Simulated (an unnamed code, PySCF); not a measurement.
# Timings for C4H2O3: r²SCAN, CCSD(T) and more

C4H2O3 (SMILES O=C(O)c1cc1=O) has 9 atoms, and is taken here as neutral and with spin multiplicity 1. A run at the CCSD(T)/def2-SVP level (108 basis functions) needed 14 s in the unnamed code, on 2 threads of an Intel Xeon at 2.7 GHz.

Neighbour distances: C–O 1.20 to 1.34 Å, C–C 1.35 to 1.49 Å, O–H 0.97 Å, C–H 1.10 Å. Single points, run with the unnamed code. Hardware for each run: 2 threads of an Intel Xeon at 2.7 GHz.

| Method | Basis | Energy (hartree) | Correlation energy (hartree) | Wall time | Notes |
| --- | --- | --- | --- | --- | --- |
| MP2 | def2-TZVPP (245 functions) | −378.58638 | −1.28787 | 7.2 s | 7 frozen orbitals |
| CCSD(T) | def2-SVP (108 functions) | −377.94757 | −1.09730 | 14 s | 7 frozen orbitals |

No ratio is drawn from the two times, since the runs differ in settings.

Another geometry was used too. Neighbour distances: C–O 1.19 to 1.33 Å, C–C 1.35 to 1.48 Å, O–H 0.97 Å, C–H 1.09 Å. NMR calculation, run with PySCF 2.14.0 (with in-house routines). Settings: pcSseg-1 (129 functions); density fitting; continuum solvent, water; PBE0. Result: mean C shielding 23.9 ppm, mean H shielding 23.11 ppm, HOMO–LUMO gap 6.01 eV.

Another geometry was used too. Neighbour distances: C–O 1.19 to 1.33 Å, C–C 1.36 to 1.47 Å, O–H 0.97 Å, C–H 1.07 Å. Single point, run with the unnamed code. Settings: def2-SVP (108 functions); no search from other starts. r²SCAN-D4 took 1.5 s on 2 threads of an Intel Xeon at 2.7 GHz. Result: energy −378.73912 hartree.

The CCSD(T)/def2-SVP run was launched with `dft run input.yaml --threads 2 --pin off --max-ram 4350MiB --events-out events.jsonl --progress --plain --runs-dir runs`.

Each time is the wall time of a single run on a shared host, where other jobs can slow it. The unnamed code was a development build of December 2026, and later builds may differ in speed. Unless noted, its times include a search for a lower state from other starts. Results belong to these settings; their convergence is not shown here.
